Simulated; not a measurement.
# How long does HSE06 take for C64F?

The system is a supercell of composition C64F. A run at the HSE06 level (65 atoms, 1×1×1 k mesh) needed 15 s, on one NVIDIA H100 GPU and 2 threads of an AMD EPYC 7R13 (Zen 3). Every run below took under a minute.

Cell: 65 atoms, edges of 7.108 Å, angles of 90°, 5.52 Å³ per atom. Single points with forces, populations and analysis of states, run with an electronic-structure code. Settings: spin-polarised. Each one ran with one NVIDIA H100 GPU and 2 threads of an AMD EPYC 7R13 (Zen 3).

| Method | Basis | k mesh | Gap (eV) | Largest force (eV/Å) | Net moment (μB) | Wall time | Notes |
| --- | --- | --- | --- | --- | --- | --- | --- |
| PBE | PAW, 420 eV | 1×1×1 shifted | 0.96 | 0.263 | 1.00 | 3.6 s | symmetry off |
| r²SCAN | PAW, 500 eV | 1×1×1 shifted | 1.52 | 1.021 | 1.00 | 5.5 s | symmetry off |
| HSE06 | PAW, 420 eV | 1×1×1 | 1.89 | 1.320 | 1.00 | 15 s |  |

No ratio to PBE is drawn for r²SCAN or HSE06, since the runs differ in settings.

The HSE06 run was launched with `dft run in.yaml --threads 2 --pin off --max-ram 20900MiB --runs-dir r --events-out ev --progress --plain --backend cuda --devices 0, --max-vram 18GiB`.

Times are wall-clock times, each measured once on a host shared with other jobs, which makes it rough. Other jobs may have used the GPU too. The program was a development build of December 2026, and later builds may differ in speed. With spin, its times can include a search for a lower state. Gaps lie between the cell's highest filled and lowest empty level on the k mesh. The 1×1×1 mesh is coarse, and a denser one would cost more. Results belong to these settings; their convergence is not shown here.
